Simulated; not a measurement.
# The cost of calculations on Li

The system is a periodic cell of composition Li. A run at the r²SCAN level (1 atom, 22×22×22 k mesh) took 2.7 min, on 1 thread of an Arm Neoverse V2. Every run below took under five minutes.

Cell: 1 atom, edges of 2.975, 2.975 and 2.977 Å, angles of 109.8°, 109.8° and 108.9°, 20.26 Å³ per atom. Single points with forces, stress, bands on a path, DOS, Bader charges and populations, computed with an electronic-structure code. Settings: a 22×22×22 k mesh; no spin polarisation. Each one ran with 1 thread of an Arm Neoverse V2.

| Method | Basis | Gap (eV) | Pressure (GPa) | Wall time | Notes |
| --- | --- | --- | --- | --- | --- |
| PBE | PAW, 420 eV | none | 0.0 | 2.0 min | also fields on a grid |
| PBEsol | PAW, 420 eV | none | 0.0 | 2.1 min | also fields on a grid |
| r²SCAN | PAW, 500 eV | none | 0.5 | 2.7 min |  |

No ratio to PBE is drawn for r²SCAN, since the runs differ in settings.

The r²SCAN run was launched with `dft run input.yaml --threads 1 --pin off --max-ram 2560MiB --backend cpu --events-out ev --progress --plain --runs-dir out`.

Times are wall-clock times, each measured once on a shared host, where other jobs can slow it. The times of the program are those of a development build of December 2026. The results hold for the settings shown, and need not be converged.
